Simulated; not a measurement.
C6H12Cl4Si4: results and run times by method

C6H12Cl4Si4 has 26 atoms, and is taken here as neutral and with spin multiplicity 3, which need not be its ground state. A run at the PBE0-D4/def2-SVP level (288 basis functions) took 88 s, on 4 threads of an AMD EPYC 7R43 (Zen 3). Every run below took under five minutes.

Neighbour distances: Si–Cl 2.10 Å, Si–C 1.89 Å, C–H 1.11 Å. Single points, computed with an electronic-structure code. Settings: def2-SVP (288 functions); unrestricted; no search from other starts. Each run used 4 threads of an AMD EPYC 7R43 (Zen 3).

Method     Energy (hartree)  Wall time  Notes
PBE-D4     −3232.08711       40 s       started from an earlier run
r²SCAN-D4  −3233.37642       96 s       started from an earlier run
PBE0-D4    −3232.37289       88 s

No ratio to PBE-D4 is drawn for r²SCAN-D4 or PBE0-D4, because of different settings or a start from an earlier run.

The PBE0-D4 run was launched with:
    dft run in.yaml --threads 4 --pin off --events-out ev --progress --plain --max-ram 6963MiB

Times are wall-clock times, each measured once on a host shared with other jobs, which makes it rough. The program was a development build of December 2026, and later builds may differ in speed. Results belong to these settings; their convergence is not shown here.
